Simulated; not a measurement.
# C2H8GeO: results and run times by method

C2H8GeO (SMILES CC[OH+][GeH2]) has 12 atoms, and is taken here with a charge of +1 and with spin multiplicity 2. A run at the r²SCAN-D4/def2-SVP level (114 basis functions) finished in 4.2 s, on 2 threads of an Arm Neoverse V1. Every run below took under ten seconds.

Neighbour distances include: Ge–O 2.08 Å, C–O 1.45 Å, C–C 1.51 Å, Ge–H 1.59 to 1.60 Å. Single points, run with an electronic-structure code. Settings: unrestricted. Hardware for each run: 2 threads of an Arm Neoverse V1.
- r²SCAN-D4 (def2-SVP, 114 functions; no search from other starts): 4.2 s; energy −2232.46339 hartree
- HF (STO-3G, 41 functions): 0.28 s; energy −2204.86638 hartree

No cost ratio is given, since the runs differ in settings.

The r²SCAN-D4/def2-SVP run was launched with `dft run input.yaml --threads 2 --pin off --max-ram 4350MiB --events-out events.jsonl --progress --plain --runs-dir runs`.

Each time is the wall time of a single run on a host shared with other jobs, which makes it rough. The program was a development build of December 2026, and later builds may differ in speed. Unless noted, its times include a search for a lower state from other starts. Results belong to these settings; their convergence is not shown here.
